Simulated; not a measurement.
# The cost of calculations on Pt2Ge

The system is a crystal of composition Pt2Ge. A relaxation of cell and atoms at the r²SCAN level (6 atoms, 12×12×6 k mesh) took 3.4 min, on 1 thread of an Intel Xeon Platinum 8259CL (Cascade Lake). Every run below took under ten minutes.

Starting cell: 6 atoms, space group P6_3/mmc, edges of 4.179, 4.179 and 6.211 Å, angles of 90°, 90° and 120°, 15.66 Å³ per atom. Relaxation of cell and atoms, computed with an electronic-structure code. Settings: plane waves to 500 eV with PAW; a 12×12×6 k mesh; no spin polarisation. r²SCAN took 3.4 min on 1 thread of an Intel Xeon Platinum 8259CL (Cascade Lake). Result: relaxed volume 15.69 Å³/atom, no gap.

Starting cell: 12 atoms, space group P6_3/mmc, edges of 4.195, 6.031 and 7.265 Å, angles of 90°, 15.32 Å³ per atom. Relaxation of cell and atoms, run with an electronic-structure code. Settings: plane waves to 420 eV with PAW; a 10×6×6 k mesh; no spin polarisation. PBEsol took 7.8 min on 2 threads of an Intel Xeon 6975P-C (Granite Rapids). Result: relaxed volume 15.41 Å³/atom, no gap.

The r²SCAN run was launched with `dft run input.yaml --threads 1 --pin off --max-ram 2560MiB --backend cpu --events-out ev --progress --plain --runs-dir out`.

Each time is the wall time of a single run on a host shared with other jobs, which makes it rough. The times of the program are those of a development build of December 2026. Results belong to these settings; their convergence is not shown here.
